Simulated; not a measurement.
# The cost of calculations on C6H8N2

C6H8N2 (SMILES C=C(C=CC#N)CN) has 16 atoms, and is taken here as neutral and with spin multiplicity 1. A run at the r²SCAN-D4/def2-SVP level (152 basis functions) finished in 2.1 s, on 4 threads of an Arm Neoverse V1.

Neighbour distances: C–N 1.15 to 1.46 Å, C–C 1.33 to 1.51 Å, N–H 1.01 Å, C–H 1.08 to 1.10 Å. Single points, computed with an electronic-structure code. Each run used 4 threads of an Arm Neoverse V1.
- r²SCAN-D4 (def2-SVP, 152 functions; no search from other starts): 2.1 s; energy −342.43706 hartree
- HF (STO-3G, 48 functions): 0.20 s; energy −336.46011 hartree

No cost ratio is given, since the runs differ in settings.

The r²SCAN-D4/def2-SVP run was launched with `dft run input.yaml --threads 4 --pin off --max-ram 8700MiB --events-out events.jsonl --progress --plain --runs-dir runs`.

Times are wall-clock times, each measured once on a host shared with other jobs, which makes it rough. The times of the program are those of a development build of December 2026. Unless noted, its times include a search for a lower state from other starts. The results hold for the settings shown, and need not be converged.
